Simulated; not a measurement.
# C2H7BeSi: results and run times by method

C2H7BeSi (SMILES [BeH][CH2]C[SiH2+]) has 11 atoms, and is taken here with a charge of +1 and with spin multiplicity 1. A run at the r²SCAN-D4/def2-SVP level (90 basis functions) took 1.6 s, on 2 threads of an Arm Neoverse V1. Every run below took under ten seconds.

Neighbour distances include: Si–C 1.87 Å, C–C 1.57 Å, Be–C 1.75 Å, Si–H 1.46 Å. Single points, computed with an electronic-structure code. Hardware for each run: 2 threads of an Arm Neoverse V1.
- r²SCAN-D4 (def2-SVP, 90 functions; no search from other starts): 1.6 s; energy −384.05157 hartree
- HF (STO-3G, 31 functions): 0.10 s; energy −378.69923 hartree

No ratio is drawn from the two times, since the runs differ in settings.

The r²SCAN-D4/def2-SVP run was launched with `dft run input.yaml --threads 2 --pin off --max-ram 4350MiB --events-out events.jsonl --progress --plain --runs-dir runs`.

Each time is the wall time of a single run on a shared host, where other jobs can slow it. The times of the program are those of a development build of December 2026. Unless noted, its times include a search for a lower state from other starts. The results hold for the settings shown, and need not be converged.
